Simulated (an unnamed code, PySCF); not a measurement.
# C5H7B: results and run times by method

C5H7B (SMILES BC1=CC1=CC) has 13 atoms, and is taken here as neutral and with spin multiplicity 1. An NMR calculation at the B3LYP/pcSseg-1 level (137 basis functions) needed 10 s in PySCF, on 1 thread of an Arm Neoverse V1.

Neighbour distances: C–C 1.33 to 1.50 Å, B–C 1.51 Å, C–H 1.09 to 1.10 Å, B–H 1.21 Å. NMR calculations, computed with PySCF 2.14.0 (with in-house routines). Settings: pcSseg-1 (137 functions); density fitting. Each run used 1 thread of an Arm Neoverse V1.

| Method | Mean C shielding (ppm) | Mean H shielding (ppm) | HOMO–LUMO gap (eV) | Wall time |
| --- | --- | --- | --- | --- |
| OPBE | 83.5 | 26.46 | 1.99 | 17 s |
| PBE | 74.0 | 26.43 | 1.88 | 17 s |
| B3LYP | 73.4 | 26.73 | 3.36 | 10 s |
| CAM-B3LYP | 76.2 | 26.66 | 6.06 | 15 s |
| PBE0 | 79.1 | 26.54 | 3.75 | 13 s |

With matching settings and hardware, PBE0 took about 0.73 times as long as PBE. A ratio under one can come from fewer iterations or a quieter host.

Another geometry was used too. Neighbour distances: C–C 1.31 to 1.51 Å, B–C 1.49 Å, C–H 1.06 to 1.09 Å, B–H 1.17 Å. Single point, computed with the unnamed code. Settings: def2-SVP (119 functions); no search from other starts. r²SCAN-D4 result: energy −219.15592 hartree.

The r²SCAN-D4/def2-SVP run was launched with `dft run input.yaml --threads 2 --pin off --max-ram 4350MiB --events-out events.jsonl --progress --plain --runs-dir runs`.

Each time is the wall time of a single run on a shared host, where other jobs can slow it. The unnamed code was a development build of December 2026. The results hold for the settings shown, and need not be converged.
